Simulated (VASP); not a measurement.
# BiCl: results and run times by method

The system is a crystal of composition BiCl. A run at the r²SCAN level (2 atoms, 9×9×9 k mesh) finished in 63 s in VASP, with 1 MPI rank on an Intel Xeon. Every run below took under five minutes.

Cell: 2 atoms, space group Pm-3m, edges of 3.748 Å, angles of 90°, 26.33 Å³ per atom. Single points, run with VASP 6.6.1. Settings: a 14×14×14 k mesh; no spin polarisation. Each run used 1 MPI rank on an Intel Xeon.

| Method | Basis | Gap (eV) | Pressure (GPa) | Wall time |
| --- | --- | --- | --- | --- |
| PBE | PAW (Bi_d, Cl), 520 eV | none | −0.1 | 56 s |
| PBEsol | PAW (Bi_d, Cl), 500 eV | none | −3.1 | 38 s |

No cost ratio is given, since the runs differ in settings.

Another cell: 2 atoms, space group Pm-3m, edges of 3.910 Å, angles of 90°, 29.88 Å³ per atom. Single point, run with VASP 6.6.1. Settings: plane waves to 550 eV with PAW (Bi_d, Cl); a 9×9×9 k mesh; no spin polarisation. r²SCAN took 63 s with 1 MPI rank on an Intel Xeon. Result: no gap, pressure −4.9 GPa.

The time of r²SCAN includes a first step with PBE, which took 14 s.

Each step of the r²SCAN run was launched with `mpirun -np 1 vasp_std > vasp.out`.

Each time is the wall time of a single run on a shared host, where other jobs can slow it. Results belong to these settings; their convergence is not shown here.
